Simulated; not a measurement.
# The cost of calculations on C2H8MoN2O

C2H8MoN2O has 14 atoms, and is taken here as neutral and with spin multiplicity 1. A run at the r²SCAN-D4/def2-SVP level (141 basis functions) needed 6.3 s, on 2 threads of an Intel Xeon at 2.5 GHz (Skylake/Cascade Lake). Every run below took under ten seconds.

Neighbour distances include: Mo–O 2.57 Å, Mo–N 1.88 to 1.89 Å, Mo–C 2.03 to 2.14 Å, N–O 1.43 Å. Single points, run with an electronic-structure code. Each run used 2 threads of an Intel Xeon at 2.5 GHz (Skylake/Cascade Lake).
- r²SCAN-D4 (def2-SVP, 141 functions; no search from other starts; core potential): 6.3 s; energy −333.48711 hartree, HOMO–LUMO gap 1.55 eV
- HF (STO-3G, 60 functions): 2.4 s; energy −4196.64809 hartree

No cost ratio is given, since the runs differ in settings.

The r²SCAN-D4/def2-SVP run was launched with `dft run input.yaml --threads 2 --pin off --max-ram 6090MiB --events-out events.jsonl --progress --plain --runs-dir runs`.

Each time is the wall time of a single run on a host shared with other jobs, which makes it rough. The program was a development build of December 2026, and later builds may differ in speed. Unless noted, its times include a search for a lower state from other starts. Results belong to these settings; their convergence is not shown here.
